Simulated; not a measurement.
# The cost of calculations on Cs2PdCl4

The system is a crystal of composition Cs2PdCl4. A relaxation of cell and atoms at the r²SCAN+rVV10 level (7 atoms, 4×4×4 k mesh) finished in 3.9 min, on 4 threads of an Arm Neoverse V2. Every run below took under five minutes.

Starting cell: 7 atoms, space group P-42m, edges of 7.751, 7.751 and 7.182 Å, angles of 90°, 61.63 Å³ per atom. Relaxation of cell and atoms, run with an electronic-structure code. Settings: plane waves to 500 eV with PAW; a 4×4×4 k mesh; no spin polarisation. r²SCAN+rVV10 took 3.9 min on 4 threads of an Arm Neoverse V2. Result: relaxed volume 52.25 Å³/atom, no gap.

Starting cell: 7 atoms, space group P-42m, edges of 6.078, 6.078 and 6.133 Å, angles of 90°, 32.37 Å³ per atom. Relaxation of cell and atoms, computed with an electronic-structure code. Settings: plane waves to 420 eV with PAW; a 2×2×2 k mesh; no spin polarisation. PBE took 47 s on 1 thread of an Arm Neoverse V2. Result: relaxed volume 38.78 Å³/atom, gap 1.74 eV.

The r²SCAN+rVV10 run was launched with `dft run input.yaml --threads 4 --pin off --max-ram 4608MiB --backend cpu --events-out ev --progress --plain --runs-dir out`.

Each time is the wall time of a single run on a shared host, where other jobs can slow it. The times of the program are those of a development build of December 2026. Gaps are read on the k mesh, which can miss the band edges. Results belong to these settings; their convergence is not shown here.
